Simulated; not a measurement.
# BaTa2As4: results and run times by method

The system is a crystal of composition BaTa2As4. A relaxation of cell and atoms at the r²SCAN+rVV10 level (7 atoms, 6×6×4 k mesh) needed 6.5 min, on 4 threads of an Arm Neoverse V1. Every run below took under ten minutes.

Starting cell: 7 atoms, space group C2/m, edges of 8.303, 8.303 and 5.451 Å, angles of 90.5°, 90.5° and 26.1°, 23.60 Å³ per atom. Relaxation of cell and atoms, computed with an electronic-structure code. Settings: plane waves to 500 eV with PAW; a 6×6×4 k mesh; no spin polarisation. r²SCAN+rVV10 took 6.5 min on 4 threads of an Arm Neoverse V1. Result: relaxed volume 24.93 Å³/atom, no gap.

Starting cell: 7 atoms, space group C2/m, edges of 7.613, 7.613 and 6.947 Å, angles of 116.7°, 116.7° and 29.8°, 25.34 Å³ per atom. Relaxation of cell and atoms, run with an electronic-structure code. Further output: fields on a grid. Settings: plane waves to 420 eV with PAW; a 6×6×4 k mesh; no spin polarisation. PBEsol took 4.5 min on 4 threads of an Arm Neoverse V1. Result: relaxed volume 23.60 Å³/atom, no gap.

The r²SCAN+rVV10 run was launched with `dft run input.yaml --threads 4 --pin off --max-ram 4608MiB --backend cpu --events-out ev --progress --plain --runs-dir out`.

Each time is the wall time of a single run on a host shared with other jobs, which makes it rough. The program was a development build of December 2026, and later builds may differ in speed. The results hold for the settings shown, and need not be converged.
